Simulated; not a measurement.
# How long does CCSD(T) take for C5H3NO3?

C5H3NO3 (SMILES O=Cc1ncoc1C=O) has 12 atoms, and is taken here as neutral and with spin multiplicity 1. A run at the CCSD(T)/def2-SVP level (141 basis functions) needed 2.0 min, on 2 threads of an Intel Xeon at 2.5 GHz (Skylake/Cascade Lake). Every run below took under five minutes.

Neighbour distances: C–O 1.21 to 1.36 Å, C–N 1.29 to 1.38 Å, C–C 1.38 to 1.48 Å, C–H 1.09 to 1.12 Å. Single points, run with an electronic-structure code. Each run used 2 threads of an Intel Xeon at 2.5 GHz (Skylake/Cascade Lake).
- PBE0 (def2-SVPD, 213 functions; also forces): 20 s; energy −471.87823 hartree, HOMO–LUMO gap 4.88 eV, dipole 3.15 D
- MP2 (def2-TZVPP, 321 functions; 9 frozen orbitals): 43 s; energy −471.91403 hartree, correlation energy −1.64676 hartree
- CCSD(T) (def2-SVP, 141 functions; 9 frozen orbitals): 2.0 min; energy −471.13015 hartree, correlation energy −1.41332 hartree

No ratio to PBE0/def2-SVPD is drawn for MP2/def2-TZVPP or CCSD(T)/def2-SVP, since the runs differ in settings.

Another geometry was used too. Neighbour distances: C–O 1.20 to 1.35 Å, C–N 1.29 to 1.36 Å, C–C 1.39 to 1.46 Å, C–H 1.07 to 1.10 Å. Single point, run with an electronic-structure code. Settings: def2-SVP (141 functions); no search from other starts. r²SCAN-D4 took 6.0 s on 2 threads of an Intel Xeon at 2.5 GHz (Skylake/Cascade Lake). Result: energy −472.12085 hartree, HOMO–LUMO gap 2.67 eV.

The CCSD(T)/def2-SVP run was launched with `dft run input.yaml --threads 2 --pin off --max-ram 5220MiB --events-out events.jsonl --progress --plain --runs-dir runs`.

Times are wall-clock times, each measured once on a host shared with other jobs, which makes it rough. The program was a development build of December 2026, and later builds may differ in speed. Unless noted, its times include a search for a lower state from other starts. The results hold for the settings shown, and need not be converged.
